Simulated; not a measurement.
MgBr: results and run times by method

MgBr has 2 atoms, and is taken here with a charge of −1 and with spin multiplicity 5, which need not be its ground state. A run at the CCSDT(Q)/aug-cc-pVDZ level (63 basis functions) needed 1.8 min, on 1 thread of an Arm Neoverse V1. Every run below took under five minutes.

Neighbour distances: Mg–Br 2.47 Å. Single points, run with an electronic-structure code. Settings: aug-cc-pVDZ (63 functions); unrestricted. Each run used 1 thread of an Arm Neoverse V1.

Method    Energy (hartree)  Correlation energy (hartree)  Wall time  Notes
PBE       −2773.54573       –                             23 s
r²SCAN    −2774.01738       –                             76 s
HF        −2771.88774       –                             12 s
B3LYP     −2774.09914       –                             34 s
PBE0      −2773.65602       –                             29 s
ωB97M-V   −2773.88519       –                             69 s
PBE-QIDH  −2773.19691       –                             31 s       19 frozen orbitals
RPA@PBE   −2772.11109       −0.24103                      35 s       19 frozen orbitals
CCSD(T)   −2772.02525       −0.13751                      58 s       19 frozen orbitals
CCSDT(Q)  −2772.02613       −0.13839                      1.8 min    19 frozen orbitals

No ratio to PBE is drawn for the higher levels, because of searches for a lower state. The highest filled level lies above zero in at least one run, where the extra charge is then held only by the finite basis. CCSDT(Q) lies 0.88 millihartree below CCSD(T).

The CCSDT(Q) run was launched with:
    dft run in.yaml --threads 1 --pin off --events-out ev --progress --plain --max-ram 2393MiB

Times are wall-clock times, each measured once on a host shared with other jobs, which makes it rough. The times of the program are those of a development build of December 2026. Unless noted, its times include a search for a lower state from other starts. Results belong to these settings; their convergence is not shown here.
